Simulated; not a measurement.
# What PBE and HSE06 cost for AlSi23O47

The system is a supercell of composition AlSi23O47 with a charge of +2 per cell. A run at the HSE06 level (71 atoms, 1×1×1 shifted k mesh) finished in 16 min, on 7 threads of an Arm Neoverse V2.

Cell: 71 atoms, edges of 9.902, 9.902 and 10.886 Å, angles of 90°, 90° and 120°, 13.02 Å³ per atom. Single points with forces, populations and analysis of states, computed with an electronic-structure code. Settings: a 1×1×1 shifted k mesh; spin-polarised; symmetry off.
- PBE (plane waves to 420 eV with PAW): 10 s on one NVIDIA H100 GPU and 4 threads of an AMD EPYC 7R13 (Zen 3); gap 0.09 eV, largest force 0.178 eV/Å, net moment 1.00 μB
- r²SCAN (plane waves to 500 eV with PAW): 20 s on one NVIDIA H100 GPU and 4 threads of an AMD EPYC 7R13 (Zen 3); gap 0.10 eV, largest force 0.392 eV/Å, net moment 1.00 μB
- HSE06 (plane waves to 420 eV with PAW): 16 min on 7 threads of an Arm Neoverse V2; gap 0.46 eV, largest force 1.255 eV/Å, net moment 1.00 μB

No ratio to PBE is drawn for r²SCAN or HSE06, since the runs differ in hardware or settings. The gap is 0.37 eV wider with HSE06 than with PBE. At one k point in this cell, the results of HSE06 may be off.

The r²SCAN run was launched with `dft run in.yaml --threads 4 --pin off --max-ram 61750MiB --runs-dir r --events-out ev --progress --plain --backend cuda --devices 0, --max-vram 37GiB`.

Each time is the wall time of a single run on a shared host, where other jobs can slow it. Other jobs may have used the GPU too. The times of the program are those of a development build of December 2026. With spin, its times can include a search for a lower state. Gaps lie between the cell's highest filled and lowest empty level on the k mesh. The 1×1×1 mesh is coarse, and a denser one would cost more. The results hold for the settings shown, and need not be converged.
